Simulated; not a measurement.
# Timings for C4H6FLi: HF and r²SCAN

C4H6FLi has 12 atoms, and is taken here as neutral and with spin multiplicity 1. A run at the r²SCAN-D4/def2-SVP level (109 basis functions) needed 2.1 s, on 2 threads of an Arm Neoverse V2.

Neighbour distances: C–C 1.31 to 1.52 Å, Li–F 1.53 Å, Li–C 2.15 to 2.47 Å, C–H 1.08 Å. Single points, run with an electronic-structure code. Each one ran with 2 threads of an Arm Neoverse V2.

| Method | Basis | Energy (hartree) | Wall time | Notes |
| --- | --- | --- | --- | --- |
| r²SCAN-D4 | def2-SVP (109 functions) | −263.04303 | 2.1 s | no search from other starts |
| HF | STO-3G (36 functions) | −258.41114 | 0.28 s |  |

No ratio is drawn from the two times, since the runs differ in settings.

The r²SCAN-D4/def2-SVP run was launched with `dft run input.yaml --threads 2 --pin off --max-ram 4350MiB --events-out events.jsonl --progress --plain --runs-dir runs`.

Times are wall-clock times, each measured once on a host shared with other jobs, which makes it rough. The program was a development build of December 2026, and later builds may differ in speed. Unless noted, its times include a search for a lower state from other starts. The results hold for the settings shown, and need not be converged.
